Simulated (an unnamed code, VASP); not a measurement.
# The cost of calculations on PbBrCl

The system is a slab of composition PbBrCl. A run at the HSE06 level (3 atoms, 6×6×1 k mesh) took 2.2 min in the unnamed code, on 4 threads of an Arm Neoverse V2.

Cell: 3 atoms, edges of 4.399, 4.399 and 29.985 Å, angles of 90°, 90° and 120°. Single points with forces, stress and bands on a path, run with the unnamed code. Settings: a 6×6×1 k mesh; no spin polarisation. Hardware for each run: 4 threads of an Arm Neoverse V2.

| Method | Basis | Gap (eV) | Largest force (eV/Å) | Wall time | Notes |
| --- | --- | --- | --- | --- | --- |
| LDA | PAW, 420 eV | 2.69 | 0.315 | 3.0 s | also fields on a grid |
| PBE | PAW, 420 eV | 2.91 | 0.112 | 5.2 s |  |
| r²SCAN | PAW, 500 eV | 3.34 | 0.004 | 8.2 s |  |
| HF | PAW, 420 eV | 9.53 | 0.359 | 4.4 min |  |
| HSE06 | PAW, 420 eV | 3.81 | 0.024 | 2.2 min | also fields on a grid |
| PBE0 | PAW, 420 eV | 4.51 | 0.027 | 2.2 min |  |

At the same numerical settings on the same kind of machine, HSE06 took about 43 times as long as LDA. No ratio to LDA is drawn for r²SCAN or PBE0, since the runs differ in settings. The gap is 0.90 eV wider with HSE06 than with PBE.

The cell is the same as above. Single points with forces and stress, run with VASP 6.6.1. Settings: a 6×6×1 k mesh; no spin polarisation.

| Method | Basis | Gap (eV) | Largest force (eV/Å) |
| --- | --- | --- | --- |
| PBE | PAW (Br, Cl, Pb_d), 400 eV | 2.92 | 0.113 |
| r²SCAN | PAW (Br, Cl, Pb_d), 440 eV | 3.34 | 0.002 |
| HSE06 | PAW (Br, Cl, Pb_d), 400 eV | 3.82 | 0.023 |

The gap is 0.90 eV wider with HSE06 than with PBE.

The starting cell is the same as above. Relaxation of the atoms and part of the cell, run with the unnamed code. Further output: fields on a grid. Settings: plane waves to 420 eV with PAW; a 6×6×1 k mesh; no spin polarisation. HSE06 took 7.6 min on 4 threads of an Arm Neoverse V2. Result: gap 3.76 eV.

Another structure of this composition, at the start: 3 atoms, edges of 4.442, 4.442 and 29.985 Å, angles of 90°, 90° and 120°. Relaxations of the atoms and part of the cell, run with the unnamed code. Settings: a 6×6×1 k mesh; no spin polarisation. Each one ran with 4 threads of an Arm Neoverse V2.

| Method | Basis | Gap (eV) | Wall time |
| --- | --- | --- | --- |
| LDA | PAW, 420 eV | 2.70 | 10 s |
| r²SCAN | PAW, 500 eV | 3.34 | 33 s |

No ratio is drawn from the two times, since the runs differ in settings.

The HSE06 (unnamed code, single point) run was launched with `dft run input.yaml --threads 4 --pin off --max-ram 5529MiB --backend cpu --events-out ev --progress --plain --runs-dir out`.

Times are wall-clock times, each measured once on a shared host, where other jobs can slow it. The times of the unnamed code are those of a development build of December 2026. Gaps lie between the cell's highest filled and lowest empty level on the k mesh. The results hold for the settings shown, and need not be converged.
